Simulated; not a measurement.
# CrFeTeO6: results and run times by method

The system is a crystal of composition CrFeTeO6. A run at the r²SCAN level (18 atoms, 5×5×3 k mesh) needed 5.7 min, on 2 threads of an Intel Xeon at 2.5 GHz (Skylake/Cascade Lake). Every run below took under ten minutes.

Cell: 18 atoms, space group P4_2nm, edges of 4.576, 4.576 and 9.126 Å, angles of 90°, 10.62 Å³ per atom. Single points with forces, stress, populations and field gradients, run with an electronic-structure code. Settings: a 5×5×3 k mesh; spin-polarised. Each run used 2 threads of an Intel Xeon at 2.5 GHz (Skylake/Cascade Lake).

| Method | Basis | Gap (eV) | Pressure (GPa) | Largest force (eV/Å) | Net moment (μB) | Wall time | Notes |
| --- | --- | --- | --- | --- | --- | --- | --- |
| PBE+U | PAW, 420 eV | 1.60 | 7.5 | 1.337 | 0.00 | 3.2 min | U = 2.5 eV on Cr, 5 eV on Fe; also fields on a grid |
| r²SCAN | PAW, 500 eV | 1.08 | −1.5 | – | 4.00 | 5.7 min |  |

No ratio is drawn from the two times, since the runs differ in settings. The forces show that the atoms are well away from equilibrium.

The r²SCAN run was launched with `dft run input.yaml --threads 2 --pin off --max-ram 5120MiB --backend cpu --events-out ev --progress --plain --runs-dir out`.

Each time is the wall time of a single run on a host shared with other jobs, which makes it rough. The times of the program are those of a development build of December 2026. With spin, its times can include a search for a lower state. Gaps are read on the k mesh, which can miss the band edges. Some runs may not have reached the lowest state. The results hold for the settings shown, and need not be converged.
